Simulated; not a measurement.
# The cost of calculations on Al2HO

Al2HO has 4 atoms, and is taken here with a charge of +1 and with spin multiplicity 5, which need not be its ground state. A run at the CCSDT(Q)/cc-pVTZ level (112 basis functions) took 44 s, on one NVIDIA H100 GPU and 2 threads of an AMD EPYC 7R13 (Zen 3). Every run below took under a minute.

Neighbour distances: Al–Al 2.34 Å, Al–O 1.65 Å, O–H 0.95 Å. Single points, run with an electronic-structure code. Settings: unrestricted.

| Method | Basis | Energy (hartree) | Correlation energy (hartree) | Wall time | Hardware | Notes |
| --- | --- | --- | --- | --- | --- | --- |
| PBE | cc-pVTZ (112 functions) | −559.92366 | – | 3.2 s | 1 × NVIDIA H100 + 2 threads, AMD EPYC 7R13 (Zen 3) |  |
| r²SCAN | cc-pVTZ (112 functions) | −560.19768 | – | 2.4 s | 1 × NVIDIA H100 + 2 threads, AMD EPYC 7R13 (Zen 3) |  |
| HF | cc-pVTZ (112 functions) | −558.96339 | – | 3.9 s | 1 thread, AMD EPYC 7R13 (Zen 3) |  |
| B3LYP | cc-pVTZ (112 functions) | −560.29627 | – | 3.6 s | 1 × NVIDIA H100 + 2 threads, AMD EPYC 7R13 (Zen 3) |  |
| PBE0 | cc-pVTZ (112 functions) | −559.96368 | – | 2.6 s | 1 × NVIDIA H100 + 2 threads, AMD EPYC 7R13 (Zen 3) |  |
| ωB97M-V | cc-pVTZ (112 functions) | −560.19418 | – | 4.1 s | 1 × NVIDIA H100 + 2 threads, AMD EPYC 7R13 (Zen 3) |  |
| B2PLYP | cc-pVTZ (112 functions) | −559.98329 | – | 2.1 s | 1 × NVIDIA H100 + 2 threads, AMD EPYC 7R13 (Zen 3) | 11 frozen orbitals |
| MP2 | 6-31G* (55 functions) | −559.08433 | −0.22070 | 2.3 s | 1 thread, Arm Neoverse V2 | 11 frozen orbitals |
| RPA@PBE | cc-pVTZ (112 functions) | −559.46335 | −0.57729 | 7.5 s | 1 × NVIDIA H100 + 2 threads, AMD EPYC 7R13 (Zen 3) | 11 frozen orbitals |
| CCSD(T) | cc-pVTZ (112 functions) | −559.27724 | −0.31384 | 21 s | 1 × NVIDIA H100 + 2 threads, AMD EPYC 7R13 (Zen 3) | 11 frozen orbitals |
| CCSDT(Q) | cc-pVTZ (112 functions) | −559.27829 | −0.31488 | 44 s | 1 × NVIDIA H100 + 2 threads, AMD EPYC 7R13 (Zen 3) | 11 frozen orbitals |

No ratio to PBE/cc-pVTZ is drawn for the higher levels, because of different hardware or settings or searches for a lower state. CCSDT(Q)/cc-pVTZ lies 1.05 millihartree below CCSD(T)/cc-pVTZ.

The CCSDT(Q)/cc-pVTZ run was launched with `dft run in.yaml --threads 2 --pin off --events-out ev --progress --plain --max-ram 15360MiB --backend cuda --devices 0, --max-vram 18GiB`.

Each time is the wall time of a single run on a host shared with other jobs, which makes it rough. Other jobs may have used the GPU too. The times of the program are those of a development build of December 2026. Unless noted, its times include a search for a lower state from other starts. The results hold for the settings shown, and need not be converged.
